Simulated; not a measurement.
# GeH5SOCl: results and run times by method

GeH5SOCl has 9 atoms, and is taken here as neutral and with spin multiplicity 1. A geometry optimisation at the B3LYP/def2-SVP level (107 basis functions) finished in 24 s, on 2 threads of an AMD EPYC 9R45 (Zen 5).

Neighbour distances at the start include: Ge–Cl 2.21 Å, Ge–O 1.78 Å, Ge–H 1.52 to 1.54 Å, S–H 1.35 to 1.38 Å. No bond of normal length joins GeH3OCl and H2S, which come within 2.57 Å. Geometry optimisation, computed with an electronic-structure code. Settings: def2-SVP (107 functions). B3LYP took 24 s on 2 threads of an AMD EPYC 9R45 (Zen 5). Result: energy −3013.16647 hartree, dipole 2.44 D.

Neighbour distances at the start include: Ge–Cl 2.20 Å, Ge–O 1.78 Å, Ge–H 1.53 to 1.55 Å, S–H 1.36 to 1.38 Å. No bond of normal length joins GeH3OCl and H2S, which come within 2.21 Å. Geometry optimisation, computed with an electronic-structure code. Settings: def2-SVP (107 functions). PBE took 21 s on 2 threads of an Arm Neoverse V1. Result: energy −3012.32329 hartree, dipole 3.05 D.

The B3LYP run was launched with `dft run input.yaml --threads 2 --pin off --max-ram 3072MiB --backend cpu --events-out ev --progress --plain --runs-dir out`.

Times are wall-clock times, each measured once on a host shared with other jobs, which makes it rough. The times of the program are those of a development build of December 2026. Unless noted, its times include a search for a lower state from other starts. Results belong to these settings; their convergence is not shown here.
